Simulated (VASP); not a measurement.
# Timings for LaTi7O15: PBE and PBE0

The system is a supercell of composition LaTi7O15 with a charge of +1 per cell. A run at the PBE0 level (23 atoms, 1×1×1 k mesh) took 9.1 min in VASP, with 1 MPI rank on an Intel Xeon (Emerald Rapids). Every run below took under ten minutes.

Cell: 23 atoms, edges of 6.567, 6.567 and 5.927 Å, angles of 90°, 11.11 Å³ per atom. Single points with forces and stress, computed with VASP 6.6.1. Settings: plane waves to 520 eV with PAW (La, O, Ti_sv); a 1×1×1 k mesh; no spin polarisation.
- PBE (also fields on a grid): 84 s with 1 MPI rank on an Intel Xeon Platinum 8481C (Sapphire Rapids); largest force 0.135 eV/Å
- PBE0 (PRECFOCK = Fast): 9.1 min with 1 MPI rank on an Intel Xeon (Emerald Rapids); largest force 0.430 eV/Å

No ratio is drawn from the two times, since the runs differ in hardware and settings. The time of PBE0 includes a first step with PBE, which took 1.7 min. A busy host probably lengthened the run of PBE0.

Each step of the PBE0 run was launched with `mpirun -np 1 vasp_gam > vasp.out`.

Each time is the wall time of a single run on a host shared with other jobs, which makes it rough. The 1×1×1 mesh is coarse, and a denser one would cost more. Results belong to these settings; their convergence is not shown here.
